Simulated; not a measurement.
What HF and r²SCAN cost for C2HAlSe

C2HAlSe (SMILES [AlH+][C-]=C=[Se]) has 5 atoms, and is taken here as neutral and with spin multiplicity 1. A run at the r²SCAN-D4/def2-SVP level (83 basis functions) finished in 2.6 s, on 1 thread of an Arm Neoverse V1. Every run below took under ten seconds.

Neighbour distances: C–Se 1.72 Å, Al–C 1.87 Å, C–C 1.28 Å, Al–H 1.58 Å. Single points, computed with an electronic-structure code. Hardware for each run: 1 thread of an Arm Neoverse V1.

Method     Basis                    Energy (hartree)  Wall time  Notes
r²SCAN-D4  def2-SVP (83 functions)  −2720.18462       2.6 s      no search from other starts
HF         STO-3G (38 functions)    −2687.79147       0.26 s

No cost ratio is given, since the runs differ in settings.

The r²SCAN-D4/def2-SVP run was launched with:
    dft run input.yaml --threads 1 --pin off --max-ram 2610MiB --events-out events.jsonl --progress --plain --runs-dir runs

Each time is the wall time of a single run on a shared host, where other jobs can slow it. The times of the program are those of a development build of December 2026. Unless noted, its times include a search for a lower state from other starts. The results hold for the settings shown, and need not be converged.
